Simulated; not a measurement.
# How long does CCSD(T) take for TlH2?

TlH2 has 3 atoms, and is taken here with a charge of −1 and with spin multiplicity 1. A run at the CCSD(T)/def2-TZVPPD level (90 basis functions) needed 0.80 s, on 4 threads of an Arm Neoverse V2, building on an earlier run.

Neighbour distances: Tl–H 1.96 Å. Single points, computed with an electronic-structure code. Settings: no search from other starts; core potential; started from an earlier run. Each one ran with 4 threads of an Arm Neoverse V2.

| Method | Basis | Energy (hartree) | Correlation energy (hartree) | HOMO–LUMO gap (eV) | Wall time | Notes |
| --- | --- | --- | --- | --- | --- | --- |
| PBE-D4 | def2-TZVPD (74 functions) | −173.72511 | – | 1.76 | 0.35 s | also forces |
| r²SCAN-D4 | def2-TZVPD (74 functions) | −173.77000 | – | 2.20 | 0.65 s |  |
| B3LYP-D4 | def2-TZVPD (74 functions) | −173.76993 | – | 2.83 | 0.30 s |  |
| ωB97M-V | def2-TZVPD (74 functions) | −173.60046 | – | 6.19 | 1.0 s |  |
| ωB97X-V | def2-TZVPD (74 functions) | −173.65732 | – | 6.57 | 0.95 s |  |
| B2PLYP | def2-TZVPD (74 functions) | −173.45742 | – | – | 0.60 s | 4 frozen orbitals |
| MP2 | def2-TZVPD (74 functions) | −173.02378 | −0.40014 | – | 0.30 s | 4 frozen orbitals |
| RPA@PBE | def2-TZVPD (74 functions) | −173.15270 | −0.55181 | – | 0.60 s | 4 frozen orbitals |
| CCSD(T) | def2-TZVPPD (90 functions) | −173.03024 | −0.40636 | – | 0.80 s | 4 frozen orbitals |

No ratio to PBE-D4/def2-TZVPD is drawn for the higher levels, since the runs differ in settings. The highest filled level lies above zero in at least one run, where the extra charge is then held only by the finite basis.

The CCSD(T)/def2-TZVPPD run was launched with `dft run in.yaml --threads 4 --pin off --events-out ev --progress --plain --max-ram 3916MiB`.

Each time is the wall time of a single run on a host shared with other jobs, which makes it rough. The program was a development build of December 2026, and later builds may differ in speed. The results hold for the settings shown, and need not be converged.
